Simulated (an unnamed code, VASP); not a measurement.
The cost of calculations on Ti2NiSb3

The system is a crystal of composition Ti2NiSb3. A run at the r²SCAN+SOC level (6 atoms, 8×8×4 k mesh) took 98 min in VASP, with 1 MPI rank on an AMD EPYC (Zen 5).

Cell: 6 atoms, space group P-4m2, edges of 3.855, 3.855 and 8.492 Å, angles of 90°, 21.03 Å³ per atom. Single point with forces, stress, populations and fields on a grid, run with VASP 6.6.1. Settings: plane waves to 660 eV with PAW (Ni, Sb, Ti_sv); an 8×8×4 k mesh; noncollinear spin. r²SCAN+SOC took 98 min with 1 MPI rank on an AMD EPYC (Zen 5). Result: pressure −7.1 GPa, largest force 0.589 eV/Å.

The forces show that the atoms are well away from equilibrium. The time of r²SCAN+SOC includes a first step with PBE, which took 17 min.

Another cell: 6 atoms, space group P-4m2, edges of 3.876, 3.876 and 8.538 Å, angles of 90°, 21.37 Å³ per atom. Single point with forces, stress, bands on a path, DOS, Bader charges, populations and fields on a grid, computed with the unnamed code. Settings: plane waves to 420 eV with PAW; a 9×9×4 k mesh; no spin polarisation; started from an earlier run; LDA+U (U = 3.8 eV on Ti). Result: no gap, pressure −10.4 GPa, largest force 0.451 eV/Å.

Each step of the r²SCAN+SOC run was launched with:
    mpirun -np 1 vasp_ncl > vasp.out

Times are wall-clock times, each measured once on a host shared with other jobs, which makes it rough. The unnamed code was a development build of December 2026. Results belong to these settings; their convergence is not shown here.
